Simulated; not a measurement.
CH6AlGaSn at 2 levels of theory: results, times and hardware

CH6AlGaSn has 10 atoms, and is taken here as neutral and with spin multiplicity 1. A run at the r²SCAN-D4/def2-SVP level (120 basis functions) finished in 3.6 s, on 2 threads of an Arm Neoverse V1.

Neighbour distances include: Al–Sn 2.91 Å, Sn–C 2.33 Å, Ga–Al 2.67 Å, Al–C 2.07 Å. Single points, computed with an electronic-structure code. Each run used 2 threads of an Arm Neoverse V1.

Method     Basis                     Energy (hartree)  Wall time  Notes
r²SCAN-D4  def2-SVP (120 functions)  −2422.92924       3.6 s      no search from other starts; core potential
HF         STO-3G (65 functions)     −8143.91772       6.9 s

No ratio is drawn from the two times, since the runs differ in settings.

The r²SCAN-D4/def2-SVP run was launched with:
    dft run input.yaml --threads 2 --pin off --max-ram 4350MiB --events-out events.jsonl --progress --plain --runs-dir runs

Each time is the wall time of a single run on a shared host, where other jobs can slow it. The program was a development build of December 2026, and later builds may differ in speed. Unless noted, its times include a search for a lower state from other starts. The results hold for the settings shown, and need not be converged.
